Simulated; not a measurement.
# How long does CCSD(T) take for AlBN2H6?

AlBN2H6 (SMILES N[B](N)[AlH2]) has 10 atoms, and is taken here as neutral and with spin multiplicity 1. A run at the CCSD(T)/def2-TZVPP level (219 basis functions) needed 62 s, on 2 threads of an Arm Neoverse V2. Every run below took under five minutes.

Neighbour distances: Al–B 2.14 Å, B–N 1.41 Å, Al–H 1.60 Å, N–H 1.00 to 1.01 Å. Single points, run with an electronic-structure code. Each run used 2 threads of an Arm Neoverse V2.

| Method | Basis | Energy (hartree) | Correlation energy (hartree) | HOMO–LUMO gap (eV) | Dipole (D) | Wall time | Notes |
| --- | --- | --- | --- | --- | --- | --- | --- |
| BLYP-D4 | def2-TZVPP (219 functions) | −380.47393 | – | 3.43 | – | 2.0 s |  |
| revPBE-D4 | def2-TZVPP (219 functions) | −380.43288 | – | 3.48 | – | 2.1 s |  |
| B97M-V | def2-TZVPP (219 functions) | −380.44847 | – | 3.84 | – | 9.0 s |  |
| r²SCAN-D4 | def2-TZVPP (219 functions) | −380.40204 | – | 3.96 | 2.66 | 4.7 s | also forces |
| HSE06-D4 | def2-TZVPP (219 functions) | −380.22007 | – | 4.64 | – | 2.8 s |  |
| PBE0-D4 | def2-TZVPP (219 functions) | −380.23446 | – | 5.41 | – | 2.5 s |  |
| ωB97X-V | def2-TZVPP (219 functions) | −380.42942 | – | 9.65 | – | 8.0 s |  |
| PBE-QIDH | def2-TZVPP (219 functions) | −380.12050 | – | – | – | 4.8 s | 8 frozen orbitals |
| MP2 | def2-QZVPP (421 functions) | −379.78280 | −0.65251 | – | – | 18 s | 8 frozen orbitals |
| RPA@PBE | def2-TZVPP (219 functions) | −380.10843 | −1.03574 | – | – | 5.5 s | 8 frozen orbitals |
| CCSD(T) | def2-TZVPP (219 functions) | −379.78842 | −0.67215 | – | – | 62 s | 8 frozen orbitals |

On like hardware and at like settings, PBE-QIDH/def2-TZVPP took about 2.4 times as long as BLYP-D4/def2-TZVPP, RPA@PBE/def2-TZVPP about 2.7 times and CCSD(T)/def2-TZVPP about 31 times. No ratio to BLYP-D4/def2-TZVPP is drawn for r²SCAN-D4/def2-TZVPP or MP2/def2-QZVPP, since the runs differ in settings.

The CCSD(T)/def2-TZVPP run was launched with `dft run in.yaml --threads 2 --pin off --events-out ev --progress --plain --max-ram 4352MiB`.

Times are wall-clock times, each measured once on a host shared with other jobs, which makes it rough. The program was a development build of December 2026, and later builds may differ in speed. Unless noted, its times include a search for a lower state from other starts. Results belong to these settings; their convergence is not shown here.
